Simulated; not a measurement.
What r²SCAN and PBE0 cost for SnHSeO

SnHSeO has 4 atoms, and is taken here with a charge of +1 and with spin multiplicity 3, which need not be its ground state. A run at the PBE0/def2-TZVPD level (162 basis functions) finished in 54 s, on 2 threads of an Intel Xeon at 2.5 GHz (Skylake/Cascade Lake).

Neighbour distances: Sn–Se 2.50 Å, Sn–O 2.26 Å, Se–O 1.90 Å, O–H 0.97 Å. Single point, run with an electronic-structure code. Settings: def2-TZVPD (162 functions); unrestricted; core potential. PBE0 took 54 s on 2 threads of an Intel Xeon at 2.5 GHz (Skylake/Cascade Lake). Result: energy −2691.02676 hartree.

Another geometry was used too. Neighbour distances: Sn–Se 2.51 Å, Sn–O 2.25 Å, Se–O 1.99 Å, O–H 0.97 Å. Single point, run with an electronic-structure code. Settings: def2-SVP (77 functions); unrestricted; no search from other starts; core potential. r²SCAN-D4 took 9.4 s on 2 threads of an Intel Xeon at 2.5 GHz (Skylake/Cascade Lake). Result: energy −2691.03929 hartree.

The PBE0/def2-TZVPD run was launched with:
    dft run input.yaml --threads 2 --pin off --max-ram 4350MiB --events-out events.jsonl --progress --plain --runs-dir runs

Times are wall-clock times, each measured once on a host shared with other jobs, which makes it rough. The program was a development build of December 2026, and later builds may differ in speed. Unless noted, its times include a search for a lower state from other starts. Results belong to these settings; their convergence is not shown here.
